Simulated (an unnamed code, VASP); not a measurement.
# What PBE and HSE06 cost for ZnSi22O48

The system is a supercell of composition ZnSi22O48 with a charge of −4 per cell. A run at the HSE06 level (71 atoms, 1×1×1 k mesh) needed 20 min in VASP, on one NVIDIA H100 GPU and 4 MPI ranks on an AMD EPYC 7R13 (Zen 3).

Cell: 71 atoms, edges of 10.042, 10.042 and 11.019 Å, angles of 90°, 90° and 120°, 13.55 Å³ per atom. Single points with forces and stress, run with VASP 6.6.1. Settings: a 1×1×1 k mesh; no spin polarisation.
- PBE (plane waves to 520 eV with PAW (O, Si, Zn)): 8.1 min with 1 MPI rank on an Intel Xeon; largest force 0.173 eV/Å
- r²SCAN (plane waves to 580 eV with PAW (O, Si, Zn)): 22 min with 1 MPI rank on an AMD EPYC (Zen 5); largest force 0.490 eV/Å
- HSE06 (plane waves to 520 eV with PAW (O, Si, Zn); PRECFOCK = Fast): 20 min on one NVIDIA H100 GPU and 4 MPI ranks on an AMD EPYC 7R13 (Zen 3); largest force 0.880 eV/Å

No ratio to PBE is drawn for r²SCAN or HSE06, since the runs differ in hardware and settings. The times of r²SCAN and HSE06 include a first step with PBE, which took 7.8 min and 6.1 min. A busy host probably lengthened the run of HSE06.

The cell is the same as above. Single points with forces, computed with the unnamed code. Settings: no spin polarisation. Each run used 8 threads of an Intel Xeon Platinum 8259CL (Cascade Lake).
- PBE (plane waves to 420 eV with PAW (an earlier set); 1×1×1 shifted mesh): gap 1.78 eV, largest force 0.046 eV/Å
- r²SCAN (plane waves to 500 eV with PAW (an earlier set); 1×1×1 mesh): gap 2.29 eV, largest force 0.617 eV/Å
- HSE06 (plane waves to 420 eV with PAW (an earlier set); 1×1×1 mesh): gap 3.68 eV, largest force 0.986 eV/Å

No ratio to PBE is drawn for r²SCAN or HSE06, since the runs differ in settings.

Each step of the HSE06 (VASP) run was launched with `mpirun -np 4 vasp_gam > vasp.out`.

Each time is the wall time of a single run on a host shared with other jobs, which makes it rough. Other jobs may have used the GPU too. Gaps lie between the cell's highest filled and lowest empty level on the k mesh. The 1×1×1 mesh is coarse, and a denser one would cost more. The results hold for the settings shown, and need not be converged.
